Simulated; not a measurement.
The cost of calculations on B12Ge

B12Ge has 13 atoms, and is taken here as neutral and with spin multiplicity 1. A run at the PBE0-D4/def2-TZVPD level (498 basis functions) took 46 s, on 4 threads of an Arm Neoverse V1.

Neighbour distances: B–Ge 2.03 to 2.10 Å, B–B 1.58 to 1.91 Å. Single points, computed with an electronic-structure code. Settings: def2-TZVPD (498 functions); no search from other starts. Each one ran with 4 threads of an Arm Neoverse V1.

Method   Energy (hartree)  HOMO–LUMO gap (eV)  Wall time  Notes
PBE-D4   −2374.33657       0.56                22 s       started from an earlier run
B97M-V   −2374.87731       0.84                64 s       started from an earlier run
PBE0-D4  −2374.41735       2.00                46 s

No ratio to PBE-D4 is drawn for B97M-V or PBE0-D4, because of different settings or a start from an earlier run.

The PBE0-D4 run was launched with:
    dft run in.yaml --threads 4 --pin off --events-out ev --progress --plain --max-ram 6963MiB

Each time is the wall time of a single run on a shared host, where other jobs can slow it. The times of the program are those of a development build of December 2026. Results belong to these settings; their convergence is not shown here.
